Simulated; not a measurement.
# BSbH4S2O: results and run times by method

BSbH4S2O has 9 atoms, and is taken here as neutral and with spin multiplicity 1. A run at the CCSD(T)/def2-TZVPP level (252 basis functions) took 3.2 min, on 4 threads of a virtual AMD Turin. Every run below took under five minutes.

Neighbour distances include: Sb–S 2.40 to 2.55 Å, B–Sb 2.28 Å, B–S 2.11 Å, B–O 1.39 Å. Single points, computed with an electronic-structure code. Settings: core potential. Each run used 4 threads of a virtual AMD Turin.

| Method | Basis | Energy (hartree) | Correlation energy (hartree) | HOMO–LUMO gap (eV) | Dipole (D) | Wall time | Notes |
| --- | --- | --- | --- | --- | --- | --- | --- |
| BLYP-D4 | def2-TZVPP (252 functions) | −1139.21459 | – | 2.65 | – | 3.3 s |  |
| revPBE-D4 | def2-TZVPP (252 functions) | −1139.17456 | – | 2.72 | – | 2.9 s |  |
| B97M-V | def2-TZVPP (252 functions) | −1139.05519 | – | 3.07 | – | 11 s |  |
| r²SCAN-D4 | def2-TZVPP (252 functions) | −1139.26462 | – | 3.01 | 1.82 | 5.5 s | also forces |
| CAM-B3LYP-D4 | def2-TZVPP (252 functions) | −1139.24279 | – | 6.53 | – | 6.5 s |  |
| HSE06-D4 | def2-TZVPP (252 functions) | −1138.87530 | – | 3.66 | – | 6.0 s |  |
| PBE0-D4 | def2-TZVPP (252 functions) | −1138.89711 | – | 4.41 | – | 4.6 s |  |
| PBE-QIDH | def2-TZVPP (252 functions) | −1138.50027 | – | – | – | 8.0 s | 16 frozen orbitals |
| MP2 | def2-QZVPP (456 functions) | −1137.72493 | −1.36005 | – | – | 23 s | 16 frozen orbitals |
| RPA@PBE | def2-TZVPP (252 functions) | −1137.90674 | −1.64002 | – | – | 6.0 s | 16 frozen orbitals |
| CCSD(T) | def2-TZVPP (252 functions) | −1137.47069 | −1.13507 | – | – | 3.2 min | 16 frozen orbitals |

With matching settings and hardware, PBE-QIDH/def2-TZVPP took about 2.4 times as long as BLYP-D4/def2-TZVPP, RPA@PBE/def2-TZVPP about 1.8 times and CCSD(T)/def2-TZVPP about 59 times. No ratio to BLYP-D4/def2-TZVPP is drawn for r²SCAN-D4/def2-TZVPP or MP2/def2-QZVPP, since the runs differ in settings.

Times are wall-clock times, each measured once on a host shared with other jobs, which makes it rough. The times of the program are those of a development build of December 2026. Unless noted, its times include a search for a lower state from other starts. The results hold for the settings shown, and need not be converged.
